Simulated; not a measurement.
# What LDA and CCSD(T) cost for C3H7ClSn

C3H7ClSn (SMILES C[CH](C)[Sn][Cl]) has 12 atoms, and is taken here as neutral and with spin multiplicity 1. A run at the CCSD(T)/def2-TZVPP level (283 basis functions) took 4.4 min, on 8 threads of an Arm Neoverse V1. Every run below took under five minutes.

Neighbour distances: Sn–Cl 2.38 Å, Sn–C 2.21 Å, C–C 1.52 Å, C–H 1.09 to 1.10 Å. Single points, computed with an electronic-structure code. Settings: core potential. Each one ran with 8 threads of an Arm Neoverse V1.

| Method | Basis | Energy (hartree) | Correlation energy (hartree) | HOMO–LUMO gap (eV) | Dipole (D) | Wall time | Notes |
| --- | --- | --- | --- | --- | --- | --- | --- |
| LDA | def2-TZVPP (283 functions) | −790.18510 | – | 1.69 | – | 1.2 s |  |
| revPBE-D4 | def2-TZVPP (283 functions) | −793.09801 | – | 1.87 | – | 1.9 s |  |
| B97M-V | def2-TZVPP (283 functions) | −793.02369 | – | 2.00 | – | 8.0 s |  |
| r²SCAN-D4 | def2-TZVPP (283 functions) | −793.11644 | – | 2.10 | 2.78 | 4.4 s | also forces |
| HSE06-D4 | def2-TZVPP (283 functions) | −792.83828 | – | 2.78 | – | 3.1 s |  |
| PBE0-D4 | def2-TZVPP (283 functions) | −792.85562 | – | 3.53 | – | 2.7 s |  |
| r²SCAN0-D4 | def2-TZVPP (283 functions) | −793.07541 | – | 3.70 | – | 4.7 s |  |
| B2PLYP | def2-TZVPP (283 functions) | −792.68618 | – | – | – | 5.5 s | 12 frozen orbitals |
| MP2 | def2-QZVPP (533 functions) | −791.94720 | −1.29573 | – | – | 22 s | 12 frozen orbitals |
| RPA@PBE | def2-TZVPP (283 functions) | −792.20477 | −1.63288 | – | – | 6.0 s | 12 frozen orbitals |
| CCSD(T) | def2-TZVPP (283 functions) | −791.74343 | −1.11211 | – | – | 4.4 min | 12 frozen orbitals |

At the same numerical settings on the same kind of machine, B2PLYP/def2-TZVPP took about 4.4 times as long as LDA/def2-TZVPP, RPA@PBE/def2-TZVPP about 4.8 times and CCSD(T)/def2-TZVPP about 210 times. No ratio to LDA/def2-TZVPP is drawn for r²SCAN-D4/def2-TZVPP or MP2/def2-QZVPP, since the runs differ in settings.

The CCSD(T)/def2-TZVPP run was launched with `dft run in.yaml --threads 8 --pin off --events-out ev --progress --plain --max-ram 18278MiB`.

Times are wall-clock times, each measured once on a shared host, where other jobs can slow it. The program was a development build of December 2026, and later builds may differ in speed. Unless noted, its times include a search for a lower state from other starts. Results belong to these settings; their convergence is not shown here.
